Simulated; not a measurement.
# CH4BeSeSi: results and run times by method

CH4BeSeSi has 8 atoms, and is taken here as neutral and with spin multiplicity 1. A run at the r²SCAN-D4/def2-SVP level (93 basis functions) finished in 1.8 s, on 2 threads of an Arm Neoverse V1.

Neighbour distances include: Si–Se 2.11 Å, Be–Si 2.21 Å, Be–C 1.78 Å, C–H 1.09 Å. Single points, run with an electronic-structure code. Each one ran with 2 threads of an Arm Neoverse V1.

| Method | Basis | Energy (hartree) | Wall time | Notes |
| --- | --- | --- | --- | --- |
| r²SCAN-D4 | def2-SVP (93 functions) | −2745.78668 | 1.8 s | no search from other starts |
| HF | STO-3G (41 functions) | −2713.30959 | 0.20 s |  |

No cost ratio is given, since the runs differ in settings.

The r²SCAN-D4/def2-SVP run was launched with `dft run input.yaml --threads 2 --pin off --max-ram 4350MiB --events-out events.jsonl --progress --plain --runs-dir runs`.

Times are wall-clock times, each measured once on a host shared with other jobs, which makes it rough. The program was a development build of December 2026, and later builds may differ in speed. Unless noted, its times include a search for a lower state from other starts. The results hold for the settings shown, and need not be converged.
